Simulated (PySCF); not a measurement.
What revPBE and ωB97X cost for C3N3Pm

C3N3Pm has 7 atoms, and is taken here as neutral and with spin multiplicity 1. A run at the ωB97X level (117 basis functions) took 8.8 s in PySCF, on 2 threads of an Arm Neoverse V1, building on an earlier run. Every run below took under ten seconds.

Neighbour distances: Pm–N 2.26 Å, C–N 1.19 Å. Single points with forces, run with PySCF 2.14.0. Settings: Pm lcecp-1-SVP with ECP50, N def2-SVP, C def2-SVP (117 functions); density fitting; 4 f electrons in the core, outside the multiplicity; started from an earlier run. Each one ran with 2 threads of an Arm Neoverse V1.

Method  Energy (hartree)  HOMO–LUMO gap (eV)  Wall time
revPBE  −312.44813        2.86                7.0 s
ωB97X   −312.40773        9.89                8.8 s

No ratio is drawn from the two times, because of a start from an earlier run.

The ωB97X run was launched with:
    OMP_NUM_THREADS=2 python run.py

Each time is the wall time of a single run on a shared host, where other jobs can slow it. Results belong to these settings; their convergence is not shown here.
